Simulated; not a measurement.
# What PBE and CCSD(T) cost for CH5Cl2In

CH5Cl2In has 9 atoms, and is taken here as neutral and with spin multiplicity 1. A run at the CCSD(T)/def2-TZVPP level (235 basis functions) finished in 96 s, on 8 threads of an Arm Neoverse V1. Every run below took under five minutes.

Neighbour distances: In–Cl 2.30 Å, In–C 2.33 Å, In–H 1.84 to 1.94 Å, C–H 1.09 to 1.10 Å. The geometry comes from a search for a transition state. Single points, computed with an electronic-structure code. Settings: core potential. Each one ran with 8 threads of an Arm Neoverse V1.

| Method | Basis | Energy (hartree) | Correlation energy (hartree) | HOMO–LUMO gap (eV) | Wall time | Notes |
| --- | --- | --- | --- | --- | --- | --- |
| BLYP-D4 | def2-TZVPP (235 functions) | −1151.62733 | – | – | 1.6 s |  |
| PBE-D4 | def2-TZVPP (235 functions) | −1151.26900 | – | – | 1.4 s |  |
| B97M-V | def2-TZVPP (235 functions) | −1151.46914 | – | – | 6.5 s |  |
| r²SCAN-D4 | def2-TZVPP (235 functions) | −1151.68842 | – | – | 3.1 s |  |
| B3LYP-D4 | def2-TZVPP (235 functions) | −1151.81039 | – | – | 2.0 s |  |
| PBE0-D4 | def2-TZVPP (235 functions) | −1151.35024 | – | 5.49 | 2.2 s |  |
| ωB97M-V | def2-TZVPP (235 functions) | −1151.56350 | – | – | 6.0 s |  |
| B2PLYP | def2-TZVPP (235 functions) | −1151.17789 | – | – | 3.8 s | 15 frozen orbitals |
| MP2 | def2-QZVPP (429 functions) | −1150.17439 | −1.12397 | – | 11 s | 15 frozen orbitals |
| RPA@PBE | def2-TZVPP (235 functions) | −1150.36827 | −1.40669 | – | 3.9 s | 15 frozen orbitals |
| CCSD(T) | def2-TZVPP (235 functions) | −1149.98236 | −0.96130 | – | 96 s | 15 frozen orbitals |

On like hardware and at like settings, B2PLYP/def2-TZVPP took about 2.7 times as long as PBE-D4/def2-TZVPP, RPA@PBE/def2-TZVPP about 2.7 times and CCSD(T)/def2-TZVPP about 68 times. No ratio to PBE-D4/def2-TZVPP is drawn for MP2/def2-QZVPP, since the runs differ in settings.

The CCSD(T)/def2-TZVPP run was launched with `dft run in.yaml --threads 8 --pin off --events-out ev --progress --plain --max-ram 19148MiB`.

Each time is the wall time of a single run on a host shared with other jobs, which makes it rough. The times of the program are those of a development build of December 2026. Unless noted, its times include a search for a lower state from other starts. The results hold for the settings shown, and need not be converged.
